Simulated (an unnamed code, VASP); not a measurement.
# The cost of calculations on Be2TeO

The system is a crystal of composition Be2TeO. A run at the HSE06 level (4 atoms, 6×6×6 k mesh) finished in 73 s in the unnamed code, on 2 threads of an AMD EPYC 9R45 (Zen 5).

Cell: 4 atoms, space group R3m, edges of 5.912 Å, angles of 34.3°, 14.62 Å³ per atom. Single points with forces and stress, computed with the unnamed code. Settings: no spin polarisation.
- PBE (plane waves to 420 eV with PAW; 6×6×6 mesh): 0.61 s on 4 threads of an Intel Xeon 6975P-C (Granite Rapids); no gap, pressure 1.0 GPa, largest force 0.202 eV/Å
- r²SCAN (plane waves to 500 eV with PAW; 8×8×8 mesh; also bands on a path): 3.6 s on 2 threads of an AMD EPYC 9R45 (Zen 5); no gap, pressure 0.0 GPa, largest force 0.003 eV/Å
- HSE06 (plane waves to 420 eV with PAW; 6×6×6 mesh; also bands on a path and fields on a grid): 73 s on 2 threads of an AMD EPYC 9R45 (Zen 5); no gap, pressure −1.1 GPa, largest force 0.099 eV/Å

No ratio to PBE is drawn for r²SCAN or HSE06, since the runs differ in hardware and settings.

Starting cell: 4 atoms, space group R3m, edges of 5.940 Å, angles of 34.1°, 14.70 Å³ per atom. Relaxation of cell and atoms, computed with VASP 6.6.1. Settings: plane waves to 660 eV with PAW (Be, O, Te); an 8×8×8 k mesh; no spin polarisation; r²SCAN. Result: relaxed volume 14.63 Å³/atom, no gap.

The HSE06 run was launched with `dft run input.yaml --threads 2 --pin off --max-ram 2211MiB --backend cpu --events-out ev --progress --plain --runs-dir out`.

Each time is the wall time of a single run on a shared host, where other jobs can slow it. The times of the unnamed code are those of a development build of December 2026. Results belong to these settings; their convergence is not shown here.
